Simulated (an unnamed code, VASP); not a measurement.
# Timings for Mg2TiTe4: r²SCAN

The system is a crystal of composition Mg2TiTe4. A relaxation of cell and atoms at the r²SCAN+rVV10 level (7 atoms, 4×4×8 k mesh) finished in 1.8 h in VASP, with 1 MPI rank on an Intel Xeon.

Starting cell: 7 atoms, space group P4/mmm, edges of 7.632, 7.632 and 3.325 Å, angles of 90°, 27.67 Å³ per atom. Relaxation of cell and atoms, run with VASP 6.6.1. Settings: plane waves to 660 eV with PAW (Mg, Te, Ti_sv); a 4×4×8 k mesh; no spin polarisation. r²SCAN+rVV10 took 1.8 h with 1 MPI rank on an Intel Xeon. Result: relaxed volume 28.97 Å³/atom, no gap.

The time of r²SCAN+rVV10 includes a first relaxation with PBE, which took 28 min.

Starting cell: 7 atoms, edges of 7.634, 7.618 and 3.321 Å, angles of 89.8°, 89.7° and 90.3°, 27.59 Å³ per atom. Relaxation of cell and atoms, run with the unnamed code. Settings: plane waves to 420 eV with PAW; a 2×2×6 k mesh; no spin polarisation; PBEsol. Result: relaxed volume 27.76 Å³/atom, gap 0.33 eV.

Each step of the r²SCAN+rVV10 run was launched with `mpirun -np 1 vasp_std > vasp.out`.

Each time is the wall time of a single run on a host shared with other jobs, which makes it rough. The unnamed code was a development build of December 2026. Gaps are read on the k mesh, which can miss the band edges. Results belong to these settings; their convergence is not shown here.
